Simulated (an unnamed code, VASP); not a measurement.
# Ca2Sb: results and run times by method

The system is a crystal of composition Ca2Sb.

Starting cell: 6 atoms, space group I4/mmm, edges of 9.042 Å, angles of 149.5°, 149.5° and 43.7°, 31.65 Å³ per atom. Relaxations of cell and atoms, computed with the unnamed code. Settings: no spin polarisation.
- PBE (plane waves to 420 eV with PAW; 12×12×12 mesh): 2.4 min on 1 thread of an Intel Xeon 6975P-C (Granite Rapids); relaxed volume 31.85 Å³/atom, no gap
- PBEsol (plane waves to 420 eV with PAW; 10×10×10 mesh; also fields on a grid): 64 s on 2 threads of an Intel Xeon Platinum 8581C (Emerald Rapids); relaxed volume 30.51 Å³/atom, no gap
- r²SCAN (plane waves to 500 eV with PAW; 12×12×12 mesh): 8.5 min on 1 thread of an Arm Neoverse V1; relaxed volume 31.59 Å³/atom, gap 0.11 eV

No ratio to PBE is drawn for r²SCAN, since the runs differ in hardware and settings.

Another cell: 6 atoms, space group I4mm, edges of 4.651, 4.651 and 8.767 Å, angles of 74.6°, 74.6° and 90°, 29.30 Å³ per atom. Single point with forces, stress and fields on a grid, run with VASP 6.6.1. Settings: plane waves to 400 eV with PAW (Ca_sv, Sb); a 3×3×3 k mesh; no spin polarisation; PBE0. Result: gap 1.69 eV, pressure 3.6 GPa, largest force 1.140 eV/Å.

The forces show that the atoms are well away from equilibrium. PBE0 includes a first step with PBE.

Each step of the PBE0 run was launched with `mpirun -np 1 vasp_std > vasp.out`.

Times are wall-clock times, each measured once on a host shared with other jobs, which makes it rough. The unnamed code was a development build of December 2026, and later builds may differ in speed. Gaps are read on the k mesh, which can miss the band edges. Results belong to these settings; their convergence is not shown here.
